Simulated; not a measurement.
How long does PBE0 take for BICl2?

BICl2 has 4 atoms, and is taken here as neutral and with spin multiplicity 3, which need not be its ground state. A run at the PBE0-D4/def2-TZVP level (155 basis functions) finished in 8.0 s, on 4 threads of an Arm Neoverse V2.

Neighbour distances: B–I 2.12 Å, B–Cl 1.74 Å. Single points, computed with an electronic-structure code. Settings: def2-TZVP (155 functions); unrestricted; no search from other starts; core potential. Each one ran with 4 threads of an Arm Neoverse V2.

Method     Energy (hartree)  Wall time  Notes
PBE-D4     −1242.52867       2.3 s      started from an earlier run
r²SCAN-D4  −1242.98683       6.5 s      started from an earlier run
PBE0-D4    −1242.62079       8.0 s

No ratio to PBE-D4 is drawn for r²SCAN-D4 or PBE0-D4, because of different settings or a start from an earlier run.

The PBE0-D4 run was launched with:
    dft run in.yaml --threads 4 --pin off --events-out ev --progress --plain --max-ram 3916MiB

Times are wall-clock times, each measured once on a shared host, where other jobs can slow it. The times of the program are those of a development build of December 2026. The results hold for the settings shown, and need not be converged.
